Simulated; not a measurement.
Timings for SiN2H4Cl2: r²SCAN, CCSD(T) and more

SiN2H4Cl2 (SMILES NN[SiH](Cl)Cl) has 9 atoms, and is taken here as neutral and with spin multiplicity 1. A run at the CCSD(T)/def2-SVP level (102 basis functions) needed 6.6 s, on 2 threads of an Arm Neoverse V2. Every run below took under ten seconds.

Neighbour distances include: Si–Cl 2.05 to 2.07 Å, Si–N 1.71 Å, N–N 1.40 Å, Si–H 1.48 Å. Single points, run with an electronic-structure code. Hardware for each run: 2 threads of an Arm Neoverse V2.

Method   Basis                       Energy (hartree)  Correlation energy (hartree)  Wall time  Notes
MP2      def2-TZVPP (244 functions)  −1320.26173       −0.91845                      5.4 s      17 frozen orbitals
CCSD(T)  def2-SVP (102 functions)    −1319.54921       −0.76401                      6.6 s      17 frozen orbitals

No ratio is drawn from the two times, since the runs differ in settings.

Another geometry was used too. Neighbour distances include: Si–Cl 2.00 to 2.02 Å, Si–N 1.72 Å, N–N 1.42 Å, Si–H 1.46 Å. Single point, computed with an electronic-structure code. Settings: def2-SVP (102 functions); no search from other starts. r²SCAN-D4 took 2.2 s on 2 threads of an Arm Neoverse V2. Result: energy −1321.28133 hartree, HOMO–LUMO gap 6.68 eV.

The CCSD(T)/def2-SVP run was launched with:
    dft run input.yaml --threads 2 --pin off --max-ram 5220MiB --events-out events.jsonl --progress --plain --runs-dir runs

Each time is the wall time of a single run on a host shared with other jobs, which makes it rough. The times of the program are those of a development build of December 2026. Unless noted, its times include a search for a lower state from other starts. The results hold for the settings shown, and need not be converged.
